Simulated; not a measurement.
# How long does HSE06 take for Rb3NaH4?

The system is a crystal of composition Rb3NaH4. A run at the HSE06 level (8 atoms, 4×4×4 k mesh) took 86 s, on 4 threads of an Arm Neoverse N1. Every run below took under five minutes.

Cell: 8 atoms, space group Pm-3m, edges of 5.802 Å, angles of 90°, 24.42 Å³ per atom. Single points with forces, stress and bands on a path, run with an electronic-structure code. Settings: a 4×4×4 k mesh; no spin polarisation. Each run used 4 threads of an Arm Neoverse N1.

| Method | Basis | Gap (eV) | Pressure (GPa) | Wall time | Notes |
| --- | --- | --- | --- | --- | --- |
| PBE | PAW, 420 eV | 1.50 | 0.2 | 4.8 s |  |
| r²SCAN | PAW, 500 eV | 1.93 | 0.0 | 5.7 s |  |
| HSE06 | PAW, 420 eV | 2.46 | 0.1 | 86 s | also fields on a grid |
| PBE0 | PAW, 420 eV | 3.16 | 0.1 | 87 s | also fields on a grid |

No ratio to PBE is drawn for r²SCAN, HSE06 or PBE0, since the runs differ in settings. From PBE to HSE06 the gap goes from 1.50 to 2.46 eV.

Starting cell: 8 atoms, space group Pm-3m, edges of 5.844 Å, angles of 90°, 24.95 Å³ per atom. Relaxation of cell and atoms, run with an electronic-structure code. Settings: plane waves to 500 eV with PAW; a 4×4×4 k mesh; no spin polarisation. r²SCAN took 14 s on 4 threads of an Arm Neoverse N1. Result: relaxed volume 24.42 Å³/atom, gap 1.93 eV.

The HSE06 run was launched with `dft run input.yaml --threads 4 --pin off --max-ram 5529MiB --backend cpu --events-out ev --progress --plain --runs-dir out`.

Times are wall-clock times, each measured once on a shared host, where other jobs can slow it. The program was a development build of December 2026, and later builds may differ in speed. Gaps are read on the k mesh, which can miss the band edges. Results belong to these settings; their convergence is not shown here.
